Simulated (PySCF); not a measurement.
# The cost of calculations on C2H4AlBr

C2H4AlBr (SMILES C=[CH][AlH][Br]) has 8 atoms, and is taken here as neutral and with spin multiplicity 1. An NMR calculation at the B3LYP/pcSseg-2 level (234 basis functions) finished in 22 s in PySCF, on 1 thread of an Arm Neoverse V1.

Neighbour distances include: Al–Br 2.26 Å, Al–C 1.93 Å, C–C 1.34 Å, Al–H 1.58 Å. NMR calculations, run with PySCF 2.14.0 (with in-house routines). Settings: pcSseg-2 (234 functions); density fitting. Each run used 1 thread of an Arm Neoverse V1.

| Method | Mean C shielding (ppm) | Mean H shielding (ppm) | HOMO–LUMO gap (eV) | Wall time |
| --- | --- | --- | --- | --- |
| LDA | 15.5 | 24.09 | 4.13 | 26 s |
| PBE | 22.6 | 24.69 | 4.28 | 29 s |
| B3LYP | 21.8 | 25.06 | 5.94 | 22 s |
| LC-ωPBE | 25.6 | 24.87 | 11.09 | 35 s |
| PBE0 | 26.4 | 24.81 | 6.36 | 22 s |

On like hardware and at like settings, PBE0 took about 0.76 times as long as PBE. A ratio under one can come from fewer iterations or a quieter host.

Times are wall-clock times, each measured once on a shared host, where other jobs can slow it. Results belong to these settings; their convergence is not shown here.
